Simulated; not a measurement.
How long does PBE0 take for C8H22B2?

C8H22B2 has 32 atoms, and is taken here with a charge of −1 and with spin multiplicity 2. A run at the PBE0-D4/def2-TZVP level (442 basis functions) finished in 63 s, on 4 threads of an AMD EPYC 7B13 (Zen 3). Every run below took under five minutes.

Neighbour distances include: C–C 1.54 Å, B–C 1.60 to 1.61 Å, B–B 1.83 Å, C–H 1.11 Å. Single points, run with an electronic-structure code. Settings: def2-TZVP (442 functions); unrestricted; no search from other starts. Hardware for each run: 4 threads of an AMD EPYC 7B13 (Zen 3).

Method   Energy (hartree)  Wall time  Notes
LDA      −364.28643        10 s       started from an earlier run
PBE-D4   −367.37574        17 s       started from an earlier run
PBE0-D4  −367.44754        63 s

No ratio to PBE-D4 is drawn for PBE0-D4, since the runs differ in settings. The highest filled level lies above zero in at least one run, where the extra charge is then held only by the finite basis.

The PBE0-D4 run was launched with:
    dft run in.yaml --threads 4 --pin off --events-out ev --progress --plain --max-ram 6963MiB

Times are wall-clock times, each measured once on a host shared with other jobs, which makes it rough. The program was a development build of December 2026, and later builds may differ in speed. Results belong to these settings; their convergence is not shown here.
